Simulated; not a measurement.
B2Cl6 at 2 levels of theory: results, times and hardware

B2Cl6 (SMILES ClB(Cl)Cl.ClB(Cl)Cl) has 8 atoms, and is taken here as neutral and with spin multiplicity 1. A run at the r²SCAN-D4/def2-SVP level (136 basis functions) needed 4.8 s, on 2 threads of an Arm Neoverse V1. Every run below took under ten seconds.

Neighbour distances: B–Cl 1.72 to 1.73 Å. No bond of normal length joins BCl3 and BCl3, which come within 3.32 Å. Single points, computed with an electronic-structure code. Each run used 2 threads of an Arm Neoverse V1.

Method     Basis                     Energy (hartree)  HOMO–LUMO gap (eV)  Wall time  Notes
r²SCAN-D4  def2-SVP (136 functions)  −2810.05809       5.65                4.8 s      no search from other starts
HF         STO-3G (64 functions)     −2776.44923       –                   0.57 s

No cost ratio is given, since the runs differ in settings.

The r²SCAN-D4/def2-SVP run was launched with:
    dft run input.yaml --threads 2 --pin off --max-ram 6090MiB --events-out events.jsonl --progress --plain --runs-dir runs

Times are wall-clock times, each measured once on a host shared with other jobs, which makes it rough. The times of the program are those of a development build of December 2026. Unless noted, its times include a search for a lower state from other starts. Results belong to these settings; their convergence is not shown here.
